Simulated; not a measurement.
# NaCuP at 3 levels of theory: results, times and hardware

The system is a crystal of composition NaCuP. A run at the r²SCAN level (6 atoms, 12×12×4 k mesh) finished in 46 s, on 4 threads of an Arm Neoverse V1. Every run below took under a minute.

Cell: 6 atoms, space group P6_3/mmc, edges of 3.868, 3.868 and 8.877 Å, angles of 90°, 90° and 120°, 19.17 Å³ per atom. Single points with forces and stress, run with an electronic-structure code. Settings: no spin polarisation. Hardware for each run: 4 threads of an Arm Neoverse V1.

| Method | Basis | k mesh | Gap (eV) | Pressure (GPa) | Wall time | Notes |
| --- | --- | --- | --- | --- | --- | --- |
| LDA | PAW, 420 eV | 12×12×4 | none | −4.7 | 28 s | also bands on a path, DOS, Bader charges and populations |
| PBE | PAW, 420 eV | 6×6×2 | none | 0.0 | 1.3 s |  |
| r²SCAN | PAW, 500 eV | 12×12×4 | none | −1.8 | 46 s | also bands on a path, DOS, Bader charges and populations |

No ratio to PBE is drawn for r²SCAN, since the runs differ in settings.

The r²SCAN run was launched with `dft run input.yaml --threads 4 --pin off --max-ram 8192MiB --backend cpu --events-out ev --progress --plain --runs-dir out`.

Times are wall-clock times, each measured once on a shared host, where other jobs can slow it. The program was a development build of December 2026, and later builds may differ in speed. The results hold for the settings shown, and need not be converged.
